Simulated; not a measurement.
# CH3S2 at 6 levels of theory: results, times and hardware

CH3S2 (SMILES [CH2-]SS) has 6 atoms, and is taken here with a charge of −1 and with spin multiplicity 1. A run at the CCSD(T)/def2-TZVPPD level (190 basis functions) finished in 39 s, on 2 threads of an Arm Neoverse V2. Every run below took under a minute.

Neighbour distances: S–S 2.53 Å, C–S 1.63 Å, S–H 1.34 Å, C–H 1.09 Å. Single points, computed with an electronic-structure code. Settings: def2-TZVPPD (190 functions). Hardware for each run: 2 threads of an Arm Neoverse V2.

| Method | Energy (hartree) | Correlation energy (hartree) | HOMO–LUMO gap (eV) | Wall time | Notes |
| --- | --- | --- | --- | --- | --- |
| PBE-D4 | −835.96374 | – | – | 1.9 s |  |
| r²SCAN-D4 | −836.27051 | – | – | 4.2 s |  |
| B3LYP-D4 | −836.39843 | – | – | 2.7 s |  |
| PBE0-D4 | −836.02160 | – | 4.18 | 2.7 s |  |
| ωB97M-V | −836.27336 | – | – | 8.5 s |  |
| CCSD(T) | −835.31056 | −0.62752 | – | 39 s | 11 frozen orbitals |

On like hardware and at like settings, r²SCAN-D4 took about 2.2 times as long as PBE-D4, ωB97M-V about 4.5 times and CCSD(T) about 20 times.

The CCSD(T) run was launched with `dft run in.yaml --threads 2 --pin off --events-out ev --progress --plain --max-ram 4352MiB`.

Each time is the wall time of a single run on a host shared with other jobs, which makes it rough. The program was a development build of December 2026, and later builds may differ in speed. Unless noted, its times include a search for a lower state from other starts. Results belong to these settings; their convergence is not shown here.
